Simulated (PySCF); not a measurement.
The cost of calculations on DyB3NH15

DyB3NH15 has 20 atoms, and is taken here as neutral and with spin multiplicity 1. A run at the M06-L level (164 basis functions) needed 22 s in PySCF, on 4 threads of an Arm Neoverse V1, building on an earlier run. Every run below took under a minute.

Neighbour distances include: Dy–N 2.49 Å, Dy–B 2.46 to 2.47 Å, Dy–H 2.26 to 2.31 Å, N–H 1.02 Å. Single points with forces, computed with PySCF 2.14.0. Settings: Dy lcecp-1-SVP with ECP55, B def2-SVP, H def2-SVP, N def2-SVP (164 functions); density fitting; 9 f electrons in the core, outside the multiplicity; started from an earlier run. Each one ran with 4 threads of an Arm Neoverse V1.

Method  Energy (hartree)  HOMO–LUMO gap (eV)  Dipole (D)  Wall time
BP86    −175.44530        5.99                5.66        13 s
M06-L   −175.42270        6.76                5.59        22 s

No cost ratio is given, because of a start from an earlier run.

The M06-L run was launched with:
    OMP_NUM_THREADS=4 python run.py

Times are wall-clock times, each measured once on a host shared with other jobs, which makes it rough. Results belong to these settings; their convergence is not shown here.
